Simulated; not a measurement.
# Timings for NbAl15O24: PBE, HSE06 and more

The system is a supercell of composition NbAl15O24 with a charge of +1 per cell. A run at the HSE06 level (40 atoms, 1×1×1 shifted k mesh) needed 41 s, on one NVIDIA H100 GPU and 2 threads of an AMD EPYC 7R13 (Zen 3), building on an earlier run. Every run below took under a minute.

Cell: 40 atoms, edges of 5.181, 10.361 and 10.361 Å, angles of 55.3°, 8.76 Å³ per atom. Single points with forces, computed with an electronic-structure code. Settings: a 1×1×1 shifted k mesh; spin-polarised; total moment held. Each one ran with one NVIDIA H100 GPU and 2 threads of an AMD EPYC 7R13 (Zen 3).

| Method | Basis | Gap (eV) | Largest force (eV/Å) | Net moment (μB) | Wall time | Notes |
| --- | --- | --- | --- | --- | --- | --- |
| PBE | PAW (an earlier set), 550 eV | 0.36 | 0.010 | 1.00 | 7.3 s |  |
| r²SCAN | PAW (an earlier set), 500 eV | 0.83 | 0.113 | 1.00 | 8.8 s |  |
| HSE06 | PAW (an earlier set), 420 eV | 2.23 | 0.225 | 1.00 | 41 s | started from an earlier run; also populations, field gradients and analysis of states |

No ratio to PBE is drawn for r²SCAN or HSE06, since the runs differ in settings.

Times are wall-clock times, each measured once on a shared host, where other jobs can slow it. Other jobs may have used the GPU too. The program was a development build of December 2026, and later builds may differ in speed. With spin, its times can include a search for a lower state. Gaps lie between the cell's highest filled and lowest empty level on the k mesh. The 1×1×1 mesh is coarse, and a denser one would cost more. The results hold for the settings shown, and need not be converged.
